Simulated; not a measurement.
# The cost of calculations on BSiH3

BSiH3 has 5 atoms, and is taken here as neutral and with spin multiplicity 1. A run at the r²SCAN-D4/def2-SVP level (47 basis functions) needed 1.9 s, on 1 thread of an Intel Xeon Platinum 8259CL (Cascade Lake). Every run below took under ten seconds.

Neighbour distances: B–Si 1.80 Å, Si–H 1.49 Å. No bond of normal length joins BSiH, H and H, which come within 0.78 Å. Single points, computed with an electronic-structure code. Hardware for each run: 1 thread of an Intel Xeon Platinum 8259CL (Cascade Lake).

| Method | Basis | Energy (hartree) | Wall time | Notes |
| --- | --- | --- | --- | --- |
| r²SCAN-D4 | def2-SVP (47 functions) | −315.66832 | 1.9 s | no search from other starts |
| HF | STO-3G (17 functions) | −311.30372 | 0.22 s |  |

No ratio is drawn from the two times, since the runs differ in settings.

The r²SCAN-D4/def2-SVP run was launched with `dft run input.yaml --threads 1 --pin off --max-ram 2610MiB --events-out events.jsonl --progress --plain --runs-dir runs`.

Times are wall-clock times, each measured once on a shared host, where other jobs can slow it. The program was a development build of December 2026, and later builds may differ in speed. Unless noted, its times include a search for a lower state from other starts. The results hold for the settings shown, and need not be converged.
